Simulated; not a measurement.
# The cost of calculations on Si2H2I

Si2H2I has 5 atoms, and is taken here with a charge of +1 and with spin multiplicity 1. A run at the CCSD(T)/def2-TZVPP level (162 basis functions) needed 39 s, on 2 threads of an Arm Neoverse V2. Every run below took under a minute.

Neighbour distances: Si–I 2.57 to 2.71 Å, Si–Si 2.33 Å, I–H 1.69 Å. Single points, run with an electronic-structure code. Settings: def2-TZVPP (162 functions); core potential. Each run used 2 threads of an Arm Neoverse V2.

| Method | Energy (hartree) | Correlation energy (hartree) | HOMO–LUMO gap (eV) | Wall time | Notes |
| --- | --- | --- | --- | --- | --- |
| PBE-D4 | −877.13960 | – | – | 2.2 s |  |
| r²SCAN-D4 | −877.48387 | – | – | 4.8 s |  |
| B3LYP-D4 | −877.56741 | – | – | 2.8 s |  |
| PBE0-D4 | −877.20028 | – | 2.55 | 2.8 s |  |
| ωB97M-V | −877.35874 | – | – | 11 s |  |
| CCSD(T) | −875.95641 | −0.75730 | – | 39 s | 14 frozen orbitals |

With matching settings and hardware, r²SCAN-D4 took about 2.2 times as long as PBE-D4, ωB97M-V about 4.8 times and CCSD(T) about 18 times.

The CCSD(T) run was launched with `dft run in.yaml --threads 2 --pin off --events-out ev --progress --plain --max-ram 4352MiB`.

Each time is the wall time of a single run on a host shared with other jobs, which makes it rough. The program was a development build of December 2026, and later builds may differ in speed. Unless noted, its times include a search for a lower state from other starts. The results hold for the settings shown, and need not be converged.
